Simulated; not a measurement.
What PBE and CCSD(T) cost for C2H10NPSi

C2H10NPSi (SMILES CCN([SiH3])P) has 15 atoms, and is taken here as neutral and with spin multiplicity 1. A run at the CCSD(T)/def2-TZVPP level (317 basis functions) needed 16 s, on one NVIDIA H100 GPU and 2 threads of an AMD EPYC 7R13 (Zen 3).

Neighbour distances include: P–N 1.70 Å, Si–N 1.73 Å, C–N 1.46 Å, C–C 1.52 Å. Single points, run with an electronic-structure code. Each one ran with one NVIDIA H100 GPU and 2 threads of an AMD EPYC 7R13 (Zen 3).

Method     Basis                       Energy (hartree)  Correlation energy (hartree)  HOMO–LUMO gap (eV)  Dipole (D)  Wall time  Notes
PBE-D4     def2-TZVPP (317 functions)  −767.41749        –                             5.00                1.58        12 s       also forces
r²SCAN-D4  def2-TZVPP (317 functions)  −767.77203        –                             5.58                1.66        13 s       also forces
B3LYP-D4   def2-TZVPP (317 functions)  −767.97991        –                             6.77                1.53        14 s       also forces
PBE0-D4    def2-TZVPP (317 functions)  −767.49900        –                             7.17                –           14 s
ωB97X-V    def2-TZVPP (317 functions)  −767.77215        –                             11.57               –           11 s
B2PLYP     def2-TZVPP (317 functions)  −767.53697        –                             –                   –           11 s       13 frozen orbitals
MP2        def2-QZVPP (611 functions)  −766.69948        −0.90763                      –                   –           16 s       13 frozen orbitals
CCSD(T)    def2-TZVPP (317 functions)  −766.71850        −0.95279                      –                   –           16 s       13 frozen orbitals

No ratio to PBE-D4/def2-TZVPP is drawn for the higher levels, because of different settings or a GPU on a shared host.

The CCSD(T)/def2-TZVPP run was launched with:
    dft run in.yaml --threads 2 --pin off --events-out ev --progress --plain --max-ram 32768MiB --backend cuda --devices 0, --max-vram 18GiB

Each time is the wall time of a single run on a host shared with other jobs, which makes it rough. Other jobs may have used the GPU too. The program was a development build of December 2026, and later builds may differ in speed. Unless noted, its times include a search for a lower state from other starts. The results hold for the settings shown, and need not be converged.
